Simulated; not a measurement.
# C7H14O: results and run times by method

C7H14O (SMILES CCCC(=O)CCC) has 22 atoms, and is taken here as neutral and with spin multiplicity 1. A run at the CCSD(T)/def2-TZVPP level (444 basis functions) finished in 32 s, on one NVIDIA H100 GPU and 2 threads of an AMD EPYC 7R13 (Zen 3). Every run below took under a minute.

Neighbour distances: C–O 1.21 Å, C–C 1.51 to 1.53 Å, C–H 1.09 to 1.10 Å. Single points, run with an electronic-structure code. Each run used one NVIDIA H100 GPU and 2 threads of an AMD EPYC 7R13 (Zen 3).

| Method | Basis | Energy (hartree) | Correlation energy (hartree) | HOMO–LUMO gap (eV) | Dipole (D) | Wall time | Notes |
| --- | --- | --- | --- | --- | --- | --- | --- |
| LDA | def2-TZVPP (444 functions) | −347.39487 | – | 3.93 | – | 2.8 s |  |
| revPBE-D4 | def2-TZVPP (444 functions) | −350.48360 | – | 4.03 | – | 2.6 s |  |
| B97M-V | def2-TZVPP (444 functions) | −350.53014 | – | 4.84 | – | 6.5 s |  |
| r²SCAN-D4 | def2-TZVPP (444 functions) | −350.33466 | – | 4.55 | 2.68 | 3.7 s | also forces |
| HSE06-D4 | def2-TZVPP (444 functions) | −350.11165 | – | 5.94 | – | 4.5 s |  |
| PBE0-D4 | def2-TZVPP (444 functions) | −350.13359 | – | 6.73 | – | 4.1 s |  |
| r²SCANh-D4 | def2-TZVPP (444 functions) | −350.32088 | – | 5.56 | – | 3.7 s |  |
| PBE-QIDH | def2-TZVPP (444 functions) | −350.07291 | – | – | – | 4.1 s | 8 frozen orbitals |
| MP2 | def2-QZVPP (876 functions) | −349.78006 | −1.52974 | – | – | 15 s | 8 frozen orbitals |
| RPA@PBE | def2-TZVPP (444 functions) | −350.52404 | −2.36984 | – | – | 4.3 s | 8 frozen orbitals |
| CCSD(T) | def2-TZVPP (444 functions) | −349.80280 | −1.56861 | – | – | 32 s | 8 frozen orbitals |

No ratio to LDA/def2-TZVPP is drawn for the higher levels, because of different settings or a GPU on a shared host.

The CCSD(T)/def2-TZVPP run was launched with `dft run in.yaml --threads 2 --pin off --events-out ev --progress --plain --max-ram 22528MiB --backend cuda --devices 0, --max-vram 18GiB`.

Times are wall-clock times, each measured once on a shared host, where other jobs can slow it. Other jobs may have used the GPU too. The program was a development build of December 2026, and later builds may differ in speed. Unless noted, its times include a search for a lower state from other starts. The results hold for the settings shown, and need not be converged.
